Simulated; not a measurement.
# V3Re: results and run times by method

The system is a crystal of composition V3Re. A relaxation of cell and atoms at the r²SCAN level (4 atoms, 4×4×4 k mesh) finished in 37 s, on 1 thread of a virtual AMD Turin (Zen 5). Every run below took under a minute.

Starting cell: 4 atoms, space group Pm-3m, edges of 3.768 Å, angles of 90°, 13.38 Å³ per atom. Relaxations of cell and atoms, run with an electronic-structure code. Further output: populations. Settings: a 4×4×4 k mesh; spin-polarised.
- PBE (plane waves to 420 eV with PAW): 8.6 s on 1 thread of an Intel Xeon 6975P-C (Granite Rapids); relaxed volume 14.14 Å³/atom, no gap, net moment 0.00 μB
- r²SCAN (plane waves to 500 eV with PAW): 37 s on 1 thread of a virtual AMD Turin (Zen 5); relaxed volume 13.97 Å³/atom, no gap, net moment 0.59 μB

No ratio is drawn from the two times, since the runs differ in hardware and settings.

The r²SCAN run was launched with `dft run input.yaml --threads 1 --pin off --max-ram 3072MiB --backend cpu --events-out ev --progress --plain --runs-dir out`.

Times are wall-clock times, each measured once on a shared host, where other jobs can slow it. The program was a development build of December 2026, and later builds may differ in speed. Some runs may not have reached the lowest state. The results hold for the settings shown, and need not be converged.
